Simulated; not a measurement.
# Timings for CH5BTe: PBE, CCSD(T) and more

CH5BTe has 8 atoms, and is taken here as neutral and with spin multiplicity 1. A run at the CCSD(T)/def2-TZVPP level (182 basis functions) needed 74 s, on 2 threads of an Arm Neoverse V1. Every run below took under five minutes.

Neighbour distances include: C–Te 2.18 Å, B–Te 2.18 Å, B–C 1.95 Å, C–H 1.08 to 1.14 Å. Single points, computed with an electronic-structure code. Settings: def2-TZVPP (182 functions); core potential. Each one ran with 2 threads of an Arm Neoverse V1.

| Method | Energy (hartree) | Correlation energy (hartree) | HOMO–LUMO gap (eV) | Wall time | Notes |
| --- | --- | --- | --- | --- | --- |
| PBE-D4 | −333.86620 | – | – | 2.0 s |  |
| r²SCAN-D4 | −334.03266 | – | – | 4.4 s |  |
| B3LYP-D4 | −334.07855 | – | – | 2.3 s |  |
| PBE0-D4 | −333.89938 | – | 4.62 | 2.7 s |  |
| ωB97M-V | −333.89551 | – | – | 10 s |  |
| CCSD(T) | −333.23175 | −0.79656 | – | 74 s | 6 frozen orbitals |

On like hardware and at like settings, r²SCAN-D4 took about 2.1 times as long as PBE-D4, ωB97M-V about 4.9 times and CCSD(T) about 36 times.

The CCSD(T) run was launched with `dft run in.yaml --threads 2 --pin off --events-out ev --progress --plain --max-ram 4352MiB`.

Each time is the wall time of a single run on a shared host, where other jobs can slow it. The times of the program are those of a development build of December 2026. Unless noted, its times include a search for a lower state from other starts. The results hold for the settings shown, and need not be converged.
